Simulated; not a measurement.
# The cost of calculations on C10H19N2Sc

C10H19N2Sc has 32 atoms, and is taken here as neutral and with spin multiplicity 3, which need not be its ground state. A run at the B2GP-PLYP/6-31G level (173 basis functions) finished in 72 s, on 11 threads of an AMD EPYC 7R13 (Zen 3). Every run below took under five minutes.

Neighbour distances include: Sc–N 2.00 to 2.01 Å, Sc–C 2.46 to 3.01 Å, C–N 1.43 to 1.44 Å, C–C 1.41 to 1.49 Å. Single point with forces, run with an electronic-structure code. Settings: 6-31G (173 functions); unrestricted. B2GP-PLYP (17 frozen orbitals) took 72 s on 11 threads of an AMD EPYC 7R13 (Zen 3). Result: energy −1261.22999 hartree.

A busy host probably lengthened the run of B2GP-PLYP.

Another geometry was used too. Neighbour distances include: Sc–N 1.99 to 2.16 Å, Sc–C 2.37 to 3.05 Å, C–N 1.25 to 1.50 Å, C–C 1.25 to 1.54 Å. The geometry need not be a minimum. Single point with forces, computed with an electronic-structure code. Settings: 6-31G* (240 functions); unrestricted. LC-ωPBE took 78 s on 11 threads of an AMD EPYC 7R13 (Zen 3). Result: energy −1261.90018 hartree, dipole 6.49 D.

A busy host probably lengthened the run of LC-ωPBE.

The B2GP-PLYP/6-31G run was launched with `dft run in.yaml --threads 11 --pin off --events-out ev --progress --plain --max-ram 110592MiB --backend cpu`.

Each time is the wall time of a single run on a host shared with other jobs, which makes it rough. The times of the program are those of a development build of December 2026. Unless noted, its times include a search for a lower state from other starts. The results hold for the settings shown, and need not be converged.
